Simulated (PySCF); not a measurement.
# Timings for C5H8OS: BP86 and PBE0

C5H8OS (SMILES CC(=O)C=C(C)S) has 15 atoms, and is taken here as neutral and with spin multiplicity 1. An NMR calculation at the PBE0/pcSseg-1 level (166 basis functions) finished in 18 s in PySCF, on 1 thread of an Arm Neoverse V1.

Neighbour distances include: C–S 1.74 Å, C–O 1.22 Å, C–C 1.35 to 1.51 Å, S–H 1.36 Å. NMR calculation, computed with PySCF 2.14.0 (with in-house routines). Settings: pcSseg-1 (166 functions); density fitting; continuum solvent, chloroform. PBE0 took 18 s on 1 thread of an Arm Neoverse V1. Result: mean C shielding 75.4 ppm, mean H shielding 28.54 ppm, HOMO–LUMO gap 5.47 eV.

Another geometry was used too. Neighbour distances include: C–S 1.77 Å, C–O 1.21 Å, C–C 1.34 to 1.51 Å, S–H 1.33 Å. NMR calculation, run with PySCF 2.14.0 (with in-house routines). Settings: pcSseg-1 (166 functions); density fitting; continuum solvent, dimethylsulfoxide. BP86 took 16 s on 1 thread of an Arm Neoverse V1. Result: mean C shielding 70.5 ppm, mean H shielding 28.53 ppm, HOMO–LUMO gap 3.31 eV.

Each time is the wall time of a single run on a shared host, where other jobs can slow it. Results belong to these settings; their convergence is not shown here.
